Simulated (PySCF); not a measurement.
# Timings for AgSi2H6O: LDA, ωB97X and more

AgSi2H6O has 10 atoms, and is taken here with a charge of +1 and with spin multiplicity 1. A run at the ωB97X-D3(BJ)/def2-TZVP level (181 basis functions) finished in 5.2 s in PySCF, on 1 thread of an AMD EPYC 9B45 (Zen 5). Every run below took under a minute.

Neighbour distances include: Ag–O 2.18 Å, Si–Si 2.35 Å, Si–O 1.76 Å, Si–H 1.49 Å. Single points, run with PySCF 2.14.0 (with in-house routines). Settings: density fitting; core potential. Each run used 1 thread of an AMD EPYC 9B45 (Zen 5).
- LDA (def2-SVPD, 153 functions): 8.9 s; energy −801.14729 hartree, HOMO–LUMO gap 1.64 eV
- BP86-D3(BJ) (def2-TZVP, 181 functions): 13 s; energy −804.81154 hartree, HOMO–LUMO gap 1.83 eV
- ωB97X-D3(BJ) (def2-TZVP, 181 functions): 5.2 s; energy −804.76641 hartree, HOMO–LUMO gap 8.49 eV

At the same numerical settings on the same kind of machine, ωB97X-D3(BJ)/def2-TZVP took about 0.42 times as long as BP86-D3(BJ)/def2-TZVP. A ratio under one can come from fewer iterations or a quieter host.

Times are wall-clock times, each measured once on a host shared with other jobs, which makes it rough. The results hold for the settings shown, and need not be converged.
